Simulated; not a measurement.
# How long does CCSD(T) take for C5H4F3NS?

C5H4F3NS (SMILES Nc1sccc1C(F)(F)F) has 14 atoms, and is taken here as neutral and with spin multiplicity 1. A run at the CCSD(T)/def2-SVP level (164 basis functions) needed 3.1 min, on 2 threads of an Arm Neoverse V1. Every run below took under five minutes.

Neighbour distances include: C–S 1.75 Å, C–F 1.34 to 1.36 Å, C–N 1.37 Å, C–C 1.36 to 1.49 Å. Single points, computed with an electronic-structure code. Hardware for each run: 2 threads of an Arm Neoverse V1.
- MP2 (def2-TZVPP, 377 functions; 14 frozen orbitals): 35 s; energy −944.10519 hartree, correlation energy −1.90986 hartree
- CCSD(T) (def2-SVP, 164 functions; 14 frozen orbitals): 3.1 min; energy −942.99451 hartree, correlation energy −1.58915 hartree

No ratio is drawn from the two times, since the runs differ in settings.

Another geometry was used too. Neighbour distances include: C–S 1.73 Å, C–F 1.34 to 1.36 Å, C–N 1.36 Å, C–C 1.35 to 1.48 Å. Single point, run with an electronic-structure code. Settings: def2-SVP (164 functions); no search from other starts. r²SCAN-D4 took 5.1 s on 2 threads of an Arm Neoverse V1. Result: energy −944.59673 hartree, HOMO–LUMO gap 4.24 eV.

The CCSD(T)/def2-SVP run was launched with `dft run input.yaml --threads 2 --pin off --max-ram 5220MiB --events-out events.jsonl --progress --plain --runs-dir runs`.

Each time is the wall time of a single run on a shared host, where other jobs can slow it. The times of the program are those of a development build of December 2026. Unless noted, its times include a search for a lower state from other starts. The results hold for the settings shown, and need not be converged.
